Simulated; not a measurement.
# Timings for BSi2ClF: HF and r²SCAN

BSi2ClF (SMILES F[Si][B][Si]Cl) has 5 atoms, and is taken here as neutral and with spin multiplicity 2. A run at the r²SCAN-D4/def2-SVP level (82 basis functions) finished in 4.8 s, on 1 thread of an Intel Xeon Platinum 8488C (Sapphire Rapids). Every run below took under ten seconds.

Neighbour distances: Si–Cl 2.04 Å, Si–F 1.66 Å, B–Si 1.79 to 1.83 Å. Single points, computed with an electronic-structure code. Settings: unrestricted. Each one ran with 1 thread of an Intel Xeon Platinum 8488C (Sapphire Rapids).
- r²SCAN-D4 (def2-SVP, 82 functions; no search from other starts): 4.8 s; energy −1163.23784 hartree
- HF (STO-3G, 37 functions): 3.3 s; energy −1148.02946 hartree

No ratio is drawn from the two times, since the runs differ in settings. ⟨S²⟩ of the unrestricted determinant reaches 1.74, against 0.75 for a pure spin state.

The r²SCAN-D4/def2-SVP run was launched with `dft run input.yaml --threads 1 --pin off --max-ram 2610MiB --events-out events.jsonl --progress --plain --runs-dir runs`.

Each time is the wall time of a single run on a shared host, where other jobs can slow it. The program was a development build of December 2026, and later builds may differ in speed. Unless noted, its times include a search for a lower state from other starts. The results hold for the settings shown, and need not be converged.
